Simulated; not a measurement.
# BNH6O3 at 2 levels of theory: results, times and hardware

BNH6O3 (SMILES O[BH2-]O[NH2+]O) has 11 atoms, and is taken here as neutral and with spin multiplicity 1. A run at the CCSD(T)/def2-SVP level (100 basis functions) needed 10 s, on 2 threads of an Arm Neoverse V2.

Neighbour distances include: N–O 1.34 to 1.38 Å, B–O 1.48 to 1.55 Å, O–H 0.96 to 1.03 Å, N–H 1.03 to 1.05 Å. Single points, computed with an electronic-structure code. Hardware for each run: 2 threads of an Arm Neoverse V2.
- MP2 (def2-TZVPP, 239 functions; 5 frozen orbitals): 6.6 s; energy −308.33332 hartree, correlation energy −1.07409 hartree
- CCSD(T) (def2-SVP, 100 functions; 5 frozen orbitals): 10 s; energy −307.79020 hartree, correlation energy −0.90899 hartree

No ratio is drawn from the two times, since the runs differ in settings.

The CCSD(T)/def2-SVP run was launched with `dft run input.yaml --threads 2 --pin off --max-ram 5220MiB --events-out events.jsonl --progress --plain --runs-dir runs`.

Times are wall-clock times, each measured once on a shared host, where other jobs can slow it. The program was a development build of December 2026, and later builds may differ in speed. Unless noted, its times include a search for a lower state from other starts. The results hold for the settings shown, and need not be converged.
